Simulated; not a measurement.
# SiOCl2F: results and run times by method

SiOCl2F (SMILES [O][Si](F)(Cl)Cl) has 5 atoms, and is taken here as neutral and with spin multiplicity 4, which need not be its ground state. A run at the PBE0-DH/cc-pVDZ level (82 basis functions) took 17 s, on 4 threads of an Arm Neoverse V2. Every run below took under a minute.

Neighbour distances: Si–Cl 2.01 Å, Si–F 1.57 Å, Si–O 1.64 Å. Single points with forces, run with an electronic-structure code. Settings: unrestricted. Each one ran with 4 threads of an Arm Neoverse V2.

| Method | Basis | Energy (hartree) | Dipole (D) | Wall time | Notes |
| --- | --- | --- | --- | --- | --- |
| BLYP | def2-TZVP (173 functions) | −1388.11779 | 0.65 | 8.5 s | scalar-relativistic |
| PBE0-DH | cc-pVDZ (82 functions) | −1384.08509 | – | 17 s | 17 frozen orbitals |

No ratio is drawn from the two times, since the runs differ in settings.

Another geometry was used too. Neighbour distances: Si–Cl 1.85 Å, Si–F 1.45 Å, Si–O 1.51 Å. The geometry need not be a minimum. Single point, computed with an electronic-structure code. Settings: x2c-TZVPPall (188 functions); unrestricted. ωB97 took 15 s on 4 threads of an Arm Neoverse V2. Result: energy −1388.33967 hartree.

The PBE0-DH/cc-pVDZ run was launched with `dft run in.yaml --threads 4 --pin off --events-out ev --progress --plain --max-ram 10444MiB`.

Times are wall-clock times, each measured once on a host shared with other jobs, which makes it rough. The times of the program are those of a development build of December 2026. Unless noted, its times include a search for a lower state from other starts. Results belong to these settings; their convergence is not shown here.
